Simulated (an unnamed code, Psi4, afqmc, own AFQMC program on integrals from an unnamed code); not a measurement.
# HBr: results and run times by method

HBr has 2 atoms, and is taken here as neutral and with spin multiplicity 1. A run at the CCSD(T)/def2-QZVPP level (119 basis functions) finished in 3.4 s in the unnamed code, on 1 thread of an Arm Neoverse V1.

Neighbour distances: Br–H 1.42 Å. The geometry need not be a minimum. Single points, computed with the unnamed code.

| Method | Basis | Energy (hartree) | Correlation energy (hartree) | HOMO–LUMO gap (eV) | Wall time | Hardware | Notes |
| --- | --- | --- | --- | --- | --- | --- | --- |
| PBE | cc-pVDZ (32 functions) | −2574.33770 | – | 6.29 | 0.92 s | 1 thread, Arm Neoverse V1 |  |
| r²SCAN | cc-pVDZ (32 functions) | −2574.71172 | – | – | 1.0 s | 1 thread, Arm Neoverse V1 |  |
| HF | cc-pVTZ (57 functions) | −2573.04829 | – | 14.77 | 0.21 s | 1 thread, Arm Neoverse V1 | density fitting |
| B3LYP | cc-pVDZ (32 functions) | −2574.75829 | – | – | 0.54 s | 1 thread, Arm Neoverse V1 |  |
| PBE0 | cc-pVDZ (32 functions) | −2574.42919 | – | 8.65 | 0.57 s | 1 thread, Arm Neoverse V1 |  |
| ωB97M-V | cc-pVDZ (32 functions) | −2574.57833 | – | 12.92 | 2.0 s | 1 thread, Arm Neoverse V1 |  |
| B2PLYP | cc-pVDZ (32 functions) | −2574.29274 | – | – | 0.72 s | 1 thread, Arm Neoverse V1 | 14 frozen orbitals |
| MP2 | cc-pVDZ (32 functions) | −2573.11731 | −0.14711 | – | 0.27 s | 1 thread, Arm Neoverse V1 | no frozen orbitals |
| RPA@PBE | cc-pVDZ (32 functions) | −2573.17198 | −0.21073 | – | 0.63 s | 1 thread, Arm Neoverse V1 | 14 frozen orbitals |
| MRCISD+Q(2,2) | cc-pVDZ (32 functions) | −2573.11421 | – | – | 1.3 s | 1 thread, Arm Neoverse V1 | frozen core |
| SC-NEVPT2(2,2) | cc-pVDZ (32 functions) | −2573.09707 | – | – | 1.1 s | 1 thread, Arm Neoverse V1 | frozen core |
| CCSD(T) | cc-pVDZ (32 functions) | −2573.11319 | −0.14298 | – | 0.39 s | 1 thread, Arm Neoverse V1 | 14 frozen orbitals |
| CCSD(T) | def2-QZVPP (119 functions) | −2573.26954 | −0.21819 | – | 3.4 s | 1 thread, Arm Neoverse V1 | 14 frozen orbitals |
| BCCD(T) | cc-pVDZ (32 functions) | −2573.11318 | −0.14298 | – | 0.42 s | 1 thread, Arm Neoverse V1 | 14 frozen orbitals |
| CCSDT(Q) | cc-pVDZ (32 functions) | −2573.11363 | −0.14343 | – | 0.78 s | 1 thread, Arm Neoverse V1 | 14 frozen orbitals |
| CCSDTQ | cc-pVDZ (32 functions) | −2573.11365 | −0.14344 | – | 3.0 s | 1 thread, Arm Neoverse V1 | 14 frozen orbitals |
| full CI | cc-pVDZ (32 functions) | −2573.11365 | – | – | 7.5 s | 1 thread, Arm Neoverse V1 | 14 frozen orbitals |
| full CI | cc-pVDZ (32 functions) | −2573.11365 | – | – | 4.0 s | 1 × NVIDIA H100 + 1 thread, AMD EPYC 7R13 (Zen 3) | 14 frozen orbitals |

With matching settings and hardware, SC-NEVPT2(2,2)/cc-pVDZ took about as long as r²SCAN/cc-pVDZ, CCSDTQ/cc-pVDZ about 3.0 times as long and full CI/cc-pVDZ (CPU) about 7.4 times as long. No ratio to r²SCAN/cc-pVDZ is drawn for some of the others, because of different hardware or settings or a very short run. CCSDTQ/cc-pVDZ lies 0.46 millihartree below CCSD(T)/cc-pVDZ.

The geometry is the same as above. Single points, computed with afqmc (an in-house AFQMC program). Settings: cc-pVDZ (32 functions); 8 correlated electrons; integrals made beforehand.

| Method | Energy (hartree) | Hardware | Notes |
| --- | --- | --- | --- |
| AFQMC/HF | −2573.11402 | 1 thread, Arm Neoverse V1 | phaseless, with the HF trial state; statistical error 0.84 millihartree |
| AFQMC/HF | −2573.11408 | 1 × NVIDIA H100 + 2 threads, AMD EPYC 7R13 (Zen 3) | phaseless, with the HF trial state; statistical error 0.68 millihartree |

Neighbour distances at the start: Br–H 1.42 Å. Geometry optimisations, computed with the unnamed code.

| Method | Basis | Energy (hartree) | Correlation energy (hartree) | Dipole (D) | Wall time | Hardware | Notes |
| --- | --- | --- | --- | --- | --- | --- | --- |
| PBE-D4 | def2-TZVPP (62 functions) | −2574.36885 | – | 0.89 | 12 s | 1 thread, Intel Xeon at 2.5 GHz (Skylake/Cascade Lake) |  |
| B3LYP-D4 | def2-TZVPP (62 functions) | −2574.79011 | – | 0.90 | 7.8 s | 1 thread, Intel Xeon at 2.5 GHz (Skylake/Cascade Lake) |  |
| B2PLYP | def2-TZVPP (62 functions) | −2574.37377 | – | – | 17 s | 1 thread, Intel Xeon at 2.5 GHz (Skylake/Cascade Lake) | 9 frozen orbitals |
| MP2 | def2-TZVPP (62 functions) | −2573.28968 | −0.28806 | – | 14 s | 1 thread, Intel Xeon at 2.5 GHz (Skylake/Cascade Lake) | 9 frozen orbitals |
| CCSD(T) | cc-pV(T+d)Z | −2573.30835 | −0.25996 | – | 5.0 s | 2 threads, Intel Xeon 6975P-C (Granite Rapids) | 9 frozen orbitals |

No ratio to PBE-D4/def2-TZVPP is drawn for the higher levels, because of different hardware or settings or possibly different numbers of steps. A busy host probably lengthened the runs of PBE-D4/def2-TZVPP and MP2/def2-TZVPP.

Neighbour distances: Br–H 1.42 Å. Single points, computed with Psi4 1.11. Settings: cc-pVTZ (57 functions). Hardware for each run: 1 thread of an Intel Xeon at 2.7 GHz.

| Method | Energy (hartree) | Correlation energy (hartree) | HOMO–LUMO gap (eV) | Dipole (D) | Notes |
| --- | --- | --- | --- | --- | --- |
| PBE | −2574.41446 | – | 6.26 | 0.91 |  |
| M06-L | −2574.70765 | – | 7.11 | 0.89 |  |
| HF | −2573.04833 | – | 14.77 | 1.02 | also forces |
| ωB97M-V | −2574.65510 | – | 12.70 | 0.94 |  |
| DSD-PBEP86 | −2573.93369 | – | – | – | 9 frozen orbitals; density fitting for correlation |
| MP2 | −2573.28596 | −0.23764 | – | – | 9 frozen orbitals |
| MP3 | −2573.29865 | −0.25032 | – | – | 9 frozen orbitals |
| CCSD(T) | −2573.30832 | −0.26000 | – | – | 9 frozen orbitals |

MP2 gives 91 % of the correlation energy of CCSD(T).

The CCSD(T)/def2-QZVPP run was launched with `dft run in.yaml --threads 1 --pin off --events-out ev --progress --plain --max-ram 1843MiB`.

Each time is the wall time of a single run on a shared host, where other jobs can slow it. Other jobs may have used the GPU too. The times of the unnamed code are those of a development build of December 2026. Unless noted, its times include a search for a lower state from other starts. The results hold for the settings shown, and need not be converged.
